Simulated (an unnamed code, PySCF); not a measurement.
# Timings for C6H11B: r²SCAN and more

C6H11B (SMILES BC1CCC12CC2) has 18 atoms, and is taken here as neutral and with spin multiplicity 1.

Neighbour distances: C–C 1.49 to 1.55 Å, B–C 1.56 Å, C–H 1.08 to 1.10 Å, B–H 1.17 Å. Single points, computed with the unnamed code. Hardware for each run: 4 threads of an Arm Neoverse V1.

| Method | Basis | Energy (hartree) | Wall time | Notes |
| --- | --- | --- | --- | --- |
| r²SCAN-D4 | def2-SVP (153 functions) | −259.66317 | 2.2 s | no search from other starts |
| HF | STO-3G (46 functions) | −255.15929 | 0.20 s |  |

No ratio is drawn from the two times, since the runs differ in settings.

Another geometry was used too. Neighbour distances: C–C 1.49 to 1.55 Å, B–C 1.57 Å, C–H 1.08 to 1.09 Å, B–H 1.17 Å. TDDFT calculation with polarisability, computed with PySCF 2.14.0 (with in-house routines). Settings: def2-SVPD (228 functions); density fitting; PBE0 (6 singlets and 2 triplets). Result: lowest singlet excitation 4.76 eV, HOMO–LUMO gap 6.16 eV.

The r²SCAN-D4/def2-SVP run was launched with `dft run input.yaml --threads 4 --pin off --max-ram 7830MiB --events-out events.jsonl --progress --plain --runs-dir runs`.

Times are wall-clock times, each measured once on a shared host, where other jobs can slow it. The times of the unnamed code are those of a development build of December 2026. Unless noted, its times include a search for a lower state from other starts. The results hold for the settings shown, and need not be converged.
